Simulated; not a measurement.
# CH6Ge2Si at 3 levels of theory: results, times and hardware

CH6Ge2Si has 10 atoms, and is taken here as neutral and with spin multiplicity 1. A run at the CCSD(T)/def2-SVP level (126 basis functions) finished in 25 s, on 2 threads of an Arm Neoverse V1. Every run below took under a minute.

Neighbour distances include: Ge–Ge 2.58 Å, Ge–Si 2.40 Å, Ge–C 2.05 Å, Si–C 1.90 Å. Single points, computed with an electronic-structure code. Each one ran with 2 threads of an Arm Neoverse V1.

| Method | Basis | Energy (hartree) | Correlation energy (hartree) | Wall time | Notes |
| --- | --- | --- | --- | --- | --- |
| MP2 | def2-TZVPP (253 functions) | −4481.80040 | −0.78245 | 13 s | 24 frozen orbitals |
| CCSD(T) | def2-SVP (126 functions) | −4481.08278 | −0.73948 | 25 s | 24 frozen orbitals |

No cost ratio is given, since the runs differ in settings.

Another geometry was used too. Neighbour distances include: Ge–Ge 2.56 Å, Ge–Si 2.35 Å, Ge–C 2.03 Å, Si–C 1.93 Å. Single point, computed with an electronic-structure code. Settings: def2-SVP (126 functions); no search from other starts. r²SCAN-D4 took 2.7 s on 2 threads of an Arm Neoverse V1. Result: energy −4484.47277 hartree.

The CCSD(T)/def2-SVP run was launched with `dft run input.yaml --threads 2 --pin off --max-ram 4350MiB --events-out events.jsonl --progress --plain --runs-dir runs`.

Each time is the wall time of a single run on a host shared with other jobs, which makes it rough. The program was a development build of December 2026, and later builds may differ in speed. Unless noted, its times include a search for a lower state from other starts. The results hold for the settings shown, and need not be converged.
